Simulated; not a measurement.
# Timings for GeSi2HF2: HF and r²SCAN

GeSi2HF2 (SMILES F[SiH][Si]#[Ge][F]) has 6 atoms, and is taken here as neutral and with spin multiplicity 2. A run at the r²SCAN-D4/def2-SVP level (101 basis functions) needed 2.4 s, on 2 threads of an Intel Xeon 6975P-C (Granite Rapids). Every run below took under ten seconds.

Neighbour distances include: Ge–Si 2.46 Å, Ge–F 1.87 Å, Si–Si 2.23 Å, Si–F 1.64 Å. Single points, computed with an electronic-structure code. Settings: unrestricted. Each one ran with 2 threads of an Intel Xeon 6975P-C (Granite Rapids).
- r²SCAN-D4 (def2-SVP, 101 functions; no search from other starts): 2.4 s; energy −2855.52383 hartree
- HF (STO-3G, 47 functions): 1.7 s; energy −2819.46235 hartree

No ratio is drawn from the two times, since the runs differ in settings. ⟨S²⟩ of the unrestricted determinant reaches 1.35, against 0.75 for a pure spin state.

The r²SCAN-D4/def2-SVP run was launched with `dft run input.yaml --threads 2 --pin off --max-ram 4350MiB --events-out events.jsonl --progress --plain --runs-dir runs`.

Each time is the wall time of a single run on a host shared with other jobs, which makes it rough. The program was a development build of December 2026, and later builds may differ in speed. Unless noted, its times include a search for a lower state from other starts. Results belong to these settings; their convergence is not shown here.
